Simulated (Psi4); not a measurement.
# Timings for C2H2FS: r²SCAN, MP3 and more

C2H2FS (SMILES FC=C[S-]) has 6 atoms, and is taken here with a charge of −1 and with spin multiplicity 3, which need not be its ground state. A run at the MP3/def2-SVPD level (106 basis functions) took 25 s in Psi4, on 1 thread of an Intel Xeon 6975P-C (Granite Rapids).

Neighbour distances: C–S 1.70 Å, C–F 1.39 Å, C–C 1.33 Å, C–H 1.08 to 1.09 Å. Single points, computed with Psi4 1.11. Settings: def2-SVPD (106 functions); unrestricted.

| Method | Energy (hartree) | Correlation energy (hartree) | Wall time | Hardware | Notes |
| --- | --- | --- | --- | --- | --- |
| r²SCAN | −574.99062 | – | 2.6 min | 1 thread, Intel Xeon Platinum 8259CL (Cascade Lake) | also forces |
| B3LYP | −575.12562 | – | 63 s | 1 thread, Intel Xeon Platinum 8259CL (Cascade Lake) | also forces |
| PBE0 | −574.77838 | – | 56 s | 1 thread, Intel Xeon Platinum 8259CL (Cascade Lake) |  |
| DSD-PBEP86 | −574.45155 | – | 24 s | 1 thread, Intel Xeon 6975P-C (Granite Rapids) | 8 frozen orbitals; density fitting for correlation |
| MP3 | −574.11864 | −0.61405 | 25 s | 1 thread, Intel Xeon 6975P-C (Granite Rapids) | 8 frozen orbitals |

No ratio to r²SCAN is drawn for the higher levels, since the runs differ in hardware or settings. The highest filled level lies above zero in at least one run, where the extra charge is then held only by the finite basis.

The MP3 run was launched with `psi4 --qcschema c2h2fs.json -n 1 --memory 1600MB`.

Times are wall-clock times, each measured once on a host shared with other jobs, which makes it rough. Results belong to these settings; their convergence is not shown here.
